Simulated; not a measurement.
# InSi2H7O3 at 2 levels of theory: results, times and hardware

InSi2H7O3 has 13 atoms, and is taken here as neutral and with spin multiplicity 1. A run at the r²SCAN-D4/def2-SVP level (139 basis functions) needed 6.6 s, on 2 threads of an Arm Neoverse N1. Every run below took under ten seconds.

Neighbour distances: Si–O 1.61 to 1.66 Å, Si–H 1.45 to 1.47 Å, O–H 0.96 to 0.98 Å. No bond of normal length joins In, Si2H6O3 and H, which come within 1.68 Å. Single points, run with an electronic-structure code. Each one ran with 2 threads of an Arm Neoverse N1.

| Method | Basis | Energy (hartree) | HOMO–LUMO gap (eV) | Wall time | Notes |
| --- | --- | --- | --- | --- | --- |
| r²SCAN-D4 | def2-SVP (139 functions) | −998.69044 | 2.97 | 6.6 s | no search from other starts; core potential |
| HF | STO-3G (67 functions) | −6479.62517 | – | 1.4 s |  |

No ratio is drawn from the two times, since the runs differ in settings.

The r²SCAN-D4/def2-SVP run was launched with `dft run input.yaml --threads 2 --pin off --max-ram 6090MiB --events-out events.jsonl --progress --plain --runs-dir runs`.

Each time is the wall time of a single run on a host shared with other jobs, which makes it rough. The times of the program are those of a development build of December 2026. Unless noted, its times include a search for a lower state from other starts. Results belong to these settings; their convergence is not shown here.
